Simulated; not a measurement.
# Timings for PbI2: PBE, HSE06 and more

The system is a slab of composition PbI2. A run at the HSE06 level (3 atoms, 6×6×1 k mesh) finished in 81 s, on one NVIDIA H100 GPU and 2 threads of an AMD EPYC 7R13 (Zen 3). Every run below took under five minutes.

Cell: 3 atoms, edges of 4.626, 4.626 and 30.765 Å, angles of 90°, 90° and 120°. Single points with forces, stress and bands on a path, run with an electronic-structure code. Settings: a 6×6×1 k mesh; no spin polarisation.

| Method | Basis | Gap (eV) | Largest force (eV/Å) | Wall time | Hardware | Notes |
| --- | --- | --- | --- | --- | --- | --- |
| PBE | PAW, 420 eV | 2.55 | 0.079 | 4.9 s | 2 threads, Arm Neoverse V2 |  |
| r²SCAN | PAW, 500 eV | 2.96 | 0.000 | 13 s | 2 threads, AMD EPYC 7R13 (Zen 3) |  |
| HF | PAW, 420 eV | 8.53 | 0.423 | 89 s | 1 × NVIDIA H100 + 2 threads, AMD EPYC 7R13 (Zen 3) |  |
| HSE06 | PAW, 420 eV | 3.29 | 0.039 | 81 s | 1 × NVIDIA H100 + 2 threads, AMD EPYC 7R13 (Zen 3) | also fields on a grid |
| PBE0 | PAW, 420 eV | 3.95 | 0.040 | 60 s | 1 × NVIDIA H100 + 2 threads, AMD EPYC 7R13 (Zen 3) |  |

No ratio to PBE is drawn for r²SCAN, HSE06 or PBE0, since the runs differ in hardware or settings. From PBE to HSE06 the gap goes from 2.55 to 3.29 eV.

Another structure of this composition, at the start: 3 atoms, edges of 4.664, 4.664 and 30.765 Å, angles of 90°, 90° and 120°. Relaxations of the atoms and part of the cell, computed with an electronic-structure code. Settings: a 6×6×1 k mesh; no spin polarisation. Hardware for each run: one NVIDIA H100 GPU and 2 threads of an AMD EPYC 7R13 (Zen 3).

| Method | Basis | Gap (eV) | Wall time | Notes |
| --- | --- | --- | --- | --- |
| PBEsol | PAW, 420 eV | 2.48 | 21 s | also fields on a grid |
| r²SCAN | PAW, 500 eV | 2.96 | 14 s |  |

No ratio is drawn from the two times, since the runs differ in settings.

Starting cell: 3 atoms, edges of 4.626, 4.626 and 30.765 Å, angles of 90°, 90° and 120°. Relaxation of the atoms and part of the cell, computed with an electronic-structure code. Settings: plane waves to 420 eV with PAW; a 6×6×1 k mesh; no spin polarisation. HSE06 took 3.4 min on one NVIDIA H100 GPU and 2 threads of an AMD EPYC 7R13 (Zen 3). Result: gap 3.26 eV.

The r²SCAN (single point) run was launched with `dft run input.yaml --threads 2 --pin off --max-ram 29491MiB --backend cpu --events-out ev --progress --plain --runs-dir out`.

Times are wall-clock times, each measured once on a shared host, where other jobs can slow it. Other jobs may have used the GPU too. The times of the program are those of a development build of December 2026. Gaps lie between the cell's highest filled and lowest empty level on the k mesh. The results hold for the settings shown, and need not be converged.
